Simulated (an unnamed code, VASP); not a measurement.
# The cost of calculations on GaSn3

The system is a crystal of composition GaSn3. A run at the HSE06 level (4 atoms, 6×6×6 k mesh) needed 15 min in the unnamed code, on 2 threads of an Intel Xeon 6975P-C (Granite Rapids).

Cell: 4 atoms, space group Fm-3m, edges of 5.267 Å, angles of 60°, 25.84 Å³ per atom. Single points with forces, stress, DOS, populations and fields on a grid, computed with the unnamed code. Settings: plane waves to 420 eV with PAW; no spin polarisation.
- PBE (10×10×10 mesh; also bands on a path and Bader charges): 66 s on 1 thread of an Arm Neoverse V1; no gap, pressure 0.0 GPa
- HSE06 (6×6×6 mesh; also bands on a path): 15 min on 2 threads of an Intel Xeon 6975P-C (Granite Rapids); no gap, pressure −0.5 GPa
- PBE0 (6×6×6 mesh): 97 s on 2 threads of an Intel Xeon 6975P-C (Granite Rapids); no gap, pressure −0.6 GPa

No ratio to PBE is drawn for HSE06 or PBE0, since the runs differ in hardware and settings.

Another cell: 4 atoms, space group Fm-3m, edges of 5.245 Å, angles of 60°, 25.51 Å³ per atom. Single point, run with VASP 6.6.1. Settings: plane waves to 550 eV with PAW (Ga_d, Sn_d); a 6×6×6 k mesh; no spin polarisation. r²SCAN result: no gap, pressure 0.0 GPa.

The HSE06 run was launched with `dft run input.yaml --threads 2 --pin off --max-ram 5120MiB --backend cpu --events-out ev --progress --plain --runs-dir out`.

Each time is the wall time of a single run on a host shared with other jobs, which makes it rough. The unnamed code was a development build of December 2026, and later builds may differ in speed. Results belong to these settings; their convergence is not shown here.
